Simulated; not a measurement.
# Sc5Al11N16: results and run times by method

The system is a periodic cell of composition Sc5Al11N16. A run at the HSE06 level (96 atoms, 1×1×1 k mesh) took 5.7 min, on 7 threads of an Arm Neoverse V2. Every run below took under ten minutes.

Cell: 96 atoms, space group P1, edges of 9.772, 11.263 and 9.999 Å, angles of 90°, 11.46 Å³ per atom. Single point with forces, populations and analysis of states, computed with an electronic-structure code. Settings: plane waves to 420 eV with PAW; a 1×1×1 k mesh; no spin polarisation. HSE06 took 5.7 min on 7 threads of an Arm Neoverse V2. Result: gap 4.79 eV, largest force 0.316 eV/Å.

Starting cell: 96 atoms, space group P1, edges of 9.879, 11.407 and 9.638 Å, angles of 90°, 11.31 Å³ per atom. Relaxation of the atoms and part of the cell, run with an electronic-structure code. Further output: populations. Settings: plane waves to 420 eV with PAW; a 1×1×1 shifted k mesh; no spin polarisation. PBEsol took 74 s on 7 threads of an Arm Neoverse V2. Result: relaxed volume 11.46 Å³/atom, gap 3.69 eV.

Times are wall-clock times, each measured once on a host shared with other jobs, which makes it rough. The times of the program are those of a development build of December 2026. Gaps are read on the k mesh, which can miss the band edges. The results hold for the settings shown, and need not be converged.
